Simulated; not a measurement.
# C4H3F2NS: results and run times by method

C4H3F2NS (SMILES FCc1cnc(F)s1) has 11 atoms, and is taken here as neutral and with spin multiplicity 1. A run at the r²SCAN-D4/def2-SVP level (131 basis functions) needed 1.7 s, on 4 threads of an Arm Neoverse V1. Every run below took under ten seconds.

Neighbour distances include: C–S 1.74 to 1.75 Å, C–F 1.31 to 1.37 Å, C–N 1.27 to 1.36 Å, C–C 1.36 to 1.49 Å. Single points, computed with an electronic-structure code. Each one ran with 4 threads of an Arm Neoverse V1.

| Method | Basis | Energy (hartree) | Wall time | Notes |
| --- | --- | --- | --- | --- |
| r²SCAN-D4 | def2-SVP (131 functions) | −806.17380 | 1.7 s | no search from other starts |
| HF | STO-3G (47 functions) | −794.33147 | 0.18 s |  |

No ratio is drawn from the two times, since the runs differ in settings.

The r²SCAN-D4/def2-SVP run was launched with `dft run input.yaml --threads 4 --pin off --max-ram 7830MiB --events-out events.jsonl --progress --plain --runs-dir runs`.

Times are wall-clock times, each measured once on a shared host, where other jobs can slow it. The program was a development build of December 2026, and later builds may differ in speed. Unless noted, its times include a search for a lower state from other starts. The results hold for the settings shown, and need not be converged.
